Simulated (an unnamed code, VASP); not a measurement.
# How long does r²SCAN take for BN?

The system is a wire of composition BN. A relaxation of the atoms and part of the cell at the r²SCAN level (2 atoms, 1×1×23 k mesh) took 5.0 min in the unnamed code, on 2 threads of an Intel Xeon at 2.5 GHz (Skylake/Cascade Lake).

Starting cell: 2 atoms, edges of 9.000, 9.300 and 2.813 Å, angles of 90°. Relaxation of the atoms and part of the cell, computed with the unnamed code. Further output: populations and fields on a grid. Settings: plane waves to 500 eV with PAW; a 1×1×23 k mesh; spin-polarised. r²SCAN took 5.0 min on 2 threads of an Intel Xeon at 2.5 GHz (Skylake/Cascade Lake). Result: gap 4.67 eV.

Another structure of this composition: 2 atoms, edges of 9.000, 9.300 and 2.825 Å, angles of 90°. Single point with forces, stress, populations and fields on a grid, run with VASP 6.6.1. Settings: plane waves to 520 eV with PAW (B, N); a 1×1×23 k mesh; spin-polarised; PBE. Result: gap 3.50 eV.

The r²SCAN run was launched with `dft run input.yaml --threads 2 --pin off --max-ram 5120MiB --backend cpu --events-out ev --progress --plain --runs-dir out`.

Times are wall-clock times, each measured once on a host shared with other jobs, which makes it rough. The times of the unnamed code are those of a development build of December 2026. With spin, its times can include a search for a lower state. Gaps lie between the cell's highest filled and lowest empty level on the k mesh. Some runs may not have reached the lowest state. The results hold for the settings shown, and need not be converged.
